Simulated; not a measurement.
# Timings for MnH: PBE, RPA@PBE and more

MnH has 2 atoms, and is taken here with a charge of +1 and with spin multiplicity 2. A run at the RPA@PBE/def2-TZVPP level (78 basis functions) finished in 17 s, on 1 thread of an AMD EPYC 7B13 (Zen 3). Every run below took under five minutes.

Neighbour distances: Mn–H 1.57 Å. Single points, run with an electronic-structure code. Settings: def2-TZVPP (78 functions); unrestricted. Hardware for each run: 1 thread of an AMD EPYC 7B13 (Zen 3).

| Method | Energy (hartree) | Correlation energy (hartree) | Wall time | Notes |
| --- | --- | --- | --- | --- |
| PBE | −1150.95144 | – | 20 s |  |
| B97M-V | −1150.92335 | – | 1.7 min |  |
| r²SCAN | −1151.17464 | – | 52 s | also forces |
| HF | −1150.00252 | – | 15 s |  |
| B3LYP | −1151.22197 | – | 16 s |  |
| HSE06 | −1150.96453 | – | 14 s |  |
| ωB97M-V | −1151.10697 | – | 71 s | also forces |
| B2PLYP | −1150.91199 | – | 42 s | 9 frozen orbitals |
| RPA@PBE | −1150.26805 | −0.33027 | 17 s | 9 frozen orbitals |

No ratio to PBE is drawn for the higher levels, because of different settings or searches for a lower state. ⟨S²⟩ of the unrestricted determinant reaches 2.78, against 0.75 for a pure spin state.

The RPA@PBE run was launched with `dft run in.yaml --threads 1 --pin off --events-out ev --progress --plain --max-ram 2393MiB`.

Each time is the wall time of a single run on a shared host, where other jobs can slow it. The times of the program are those of a development build of December 2026. Unless noted, its times include a search for a lower state from other starts. The results hold for the settings shown, and need not be converged.
